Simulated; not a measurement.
# What PBE and CCSD(T) cost for CH5BCl3N

CH5BCl3N has 11 atoms, and is taken here as neutral and with spin multiplicity 1. A run at the CCSD(T)/def2-TZVPP level (289 basis functions) needed 2.9 min, on 8 threads of an Arm Neoverse V2. Every run below took under five minutes.

Neighbour distances include: B–Cl 1.75 to 1.76 Å, C–N 1.45 Å, B–N 1.39 Å, Cl–H 1.29 Å. No bond of normal length joins CH4BCl2N and HCl, which come within 2.09 Å. The geometry need not be a minimum. Single points, run with an electronic-structure code. Each run used 8 threads of an Arm Neoverse V2.

| Method | Basis | Energy (hartree) | Correlation energy (hartree) | HOMO–LUMO gap (eV) | Wall time | Notes |
| --- | --- | --- | --- | --- | --- | --- |
| BLYP-D4 | def2-TZVPP (289 functions) | −1501.49696 | – | – | 1.4 s |  |
| PBE-D4 | def2-TZVPP (289 functions) | −1500.82412 | – | – | 1.4 s |  |
| B97M-V | def2-TZVPP (289 functions) | −1501.19018 | – | – | 6.0 s |  |
| r²SCAN-D4 | def2-TZVPP (289 functions) | −1501.38296 | – | – | 3.0 s |  |
| HF | STO-3G (47 functions) | −1482.28646 | – | – | 0.10 s |  |
| B3LYP-D4 | def2-TZVPP (289 functions) | −1501.61175 | – | – | 2.0 s |  |
| PBE0-D4 | def2-TZVPP (289 functions) | −1500.95065 | – | 8.13 | 2.4 s |  |
| ωB97M-V | def2-TZVPP (289 functions) | −1501.41932 | – | – | 6.0 s |  |
| PBE-QIDH | def2-TZVPP (289 functions) | −1500.67814 | – | – | 4.0 s | 18 frozen orbitals |
| MP2 | def2-QZVPP (531 functions) | −1499.83882 | −1.16435 | – | 15 s | 18 frozen orbitals |
| RPA@PBE | def2-TZVPP (289 functions) | −1500.32394 | −1.75798 | – | 3.7 s | 18 frozen orbitals |
| CCSD(T) | def2-TZVPP (289 functions) | −1499.81938 | −1.18842 | – | 2.9 min | 18 frozen orbitals |

On like hardware and at like settings, PBE-QIDH/def2-TZVPP took about 2.7 times as long as PBE-D4/def2-TZVPP, RPA@PBE/def2-TZVPP about 2.5 times and CCSD(T)/def2-TZVPP about 120 times. No ratio to PBE-D4/def2-TZVPP is drawn for MP2/def2-QZVPP, since the runs differ in settings.

The CCSD(T)/def2-TZVPP run was launched with `dft run in.yaml --threads 8 --pin off --events-out ev --progress --plain --max-ram 19148MiB`.

Each time is the wall time of a single run on a host shared with other jobs, which makes it rough. The times of the program are those of a development build of December 2026. Unless noted, its times include a search for a lower state from other starts. The results hold for the settings shown, and need not be converged.
